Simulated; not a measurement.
# CH9FSeSi3: results and run times by method

CH9FSeSi3 (SMILES C[SiH2][SiH2][Se][SiH2]F) has 15 atoms, and is taken here as neutral and with spin multiplicity 1. A run at the CCSD(T)/def2-SVP level (159 basis functions) took 41 s, on 4 threads of an Arm Neoverse V2. Every run below took under a minute.

Neighbour distances include: Si–Se 2.26 to 2.31 Å, Si–Si 2.35 Å, Si–F 1.63 Å, Si–C 1.88 Å. Single points, run with an electronic-structure code. Each one ran with 4 threads of an Arm Neoverse V2.

| Method | Basis | Energy (hartree) | Correlation energy (hartree) | Wall time | Notes |
| --- | --- | --- | --- | --- | --- |
| MP2 | def2-TZVPP (362 functions) | −3410.48500 | −1.07534 | 12 s | 26 frozen orbitals |
| CCSD(T) | def2-SVP (159 functions) | −3409.58378 | −0.95948 | 41 s | 26 frozen orbitals |

No ratio is drawn from the two times, since the runs differ in settings.

Another geometry was used too. Neighbour distances include: Si–Se 2.25 to 2.35 Å, Si–Si 2.33 Å, Si–F 1.61 Å, Si–C 1.90 Å. Single point, run with an electronic-structure code. Settings: def2-SVP (159 functions); no search from other starts. r²SCAN-D4 took 2.6 s on 4 threads of an Arm Neoverse V2. Result: energy −3412.67674 hartree.

The CCSD(T)/def2-SVP run was launched with `dft run input.yaml --threads 4 --pin off --max-ram 7830MiB --events-out events.jsonl --progress --plain --runs-dir runs`.

Each time is the wall time of a single run on a host shared with other jobs, which makes it rough. The program was a development build of December 2026, and later builds may differ in speed. Unless noted, its times include a search for a lower state from other starts. Results belong to these settings; their convergence is not shown here.
